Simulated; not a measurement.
# What PBE and PBE0 cost for C15H15Br3N3V

C15H15Br3N3V has 37 atoms, and is taken here with a charge of −1 and with spin multiplicity 2. A run at the PBE0-D4/def2-TZVP level (837 basis functions) took 97 s, on one NVIDIA H100 GPU and 2 threads of an AMD EPYC 7R13 (Zen 3).

Neighbour distances include: V–Br 2.44 to 2.46 Å, V–N 2.16 to 2.25 Å, C–N 1.35 to 1.36 Å, C–C 1.40 Å. Single points, computed with an electronic-structure code. Settings: def2-TZVP (837 functions); unrestricted; no search from other starts; density fitting. Each run used one NVIDIA H100 GPU and 2 threads of an AMD EPYC 7R13 (Zen 3).

| Method | Energy (hartree) | Wall time | Notes |
| --- | --- | --- | --- |
| PBE-D4 | −9409.64057 | 46 s | started from an earlier run |
| r²SCAN-D4 | −9411.43515 | 50 s | started from an earlier run |
| PBE0-D4 | −9409.94741 | 97 s |  |

No ratio to PBE-D4 is drawn for r²SCAN-D4 or PBE0-D4, because of different settings or a start from an earlier run. The highest filled level lies above zero in at least one run, where the extra charge is then held only by the finite basis. ⟨S²⟩ of the unrestricted determinant reaches 1.76, against 0.75 for a pure spin state.

The PBE0-D4 run was launched with `dft run in.yaml --threads 2 --pin off --events-out ev --progress --plain --max-ram 32768MiB --backend cuda --devices 0, --max-vram 18GiB`.

Times are wall-clock times, each measured once on a shared host, where other jobs can slow it. Other jobs may have used the GPU too. The program was a development build of December 2026, and later builds may differ in speed. Results belong to these settings; their convergence is not shown here.
